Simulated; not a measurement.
# CH2FGaS: results and run times by method

CH2FGaS (SMILES FC[S][Ga]) has 6 atoms, and is taken here as neutral and with spin multiplicity 3, which need not be its ground state. A run at the PBE0/def2-TZVPD level (195 basis functions) finished in 53 s, on 2 threads of an Arm Neoverse V1. Every run below took under a minute.

Neighbour distances: Ga–S 2.38 Å, C–S 1.82 Å, C–F 1.41 Å, C–H 1.10 Å. Single point, computed with an electronic-structure code. Settings: def2-TZVPD (195 functions); unrestricted. PBE0 took 53 s on 2 threads of an Arm Neoverse V1. Result: energy −2461.64972 hartree.

Another geometry was used too. Neighbour distances: Ga–S 2.44 Å, C–S 1.80 Å, C–F 1.42 Å, C–H 1.09 Å. Single point, run with an electronic-structure code. Settings: def2-SVP (88 functions); unrestricted; no search from other starts. r²SCAN-D4 took 5.4 s on 2 threads of an Arm Neoverse V1. Result: energy −2461.52885 hartree.

The PBE0/def2-TZVPD run was launched with `dft run input.yaml --threads 2 --pin off --max-ram 4350MiB --events-out events.jsonl --progress --plain --runs-dir runs`.

Times are wall-clock times, each measured once on a shared host, where other jobs can slow it. The times of the program are those of a development build of December 2026. Unless noted, its times include a search for a lower state from other starts. Results belong to these settings; their convergence is not shown here.
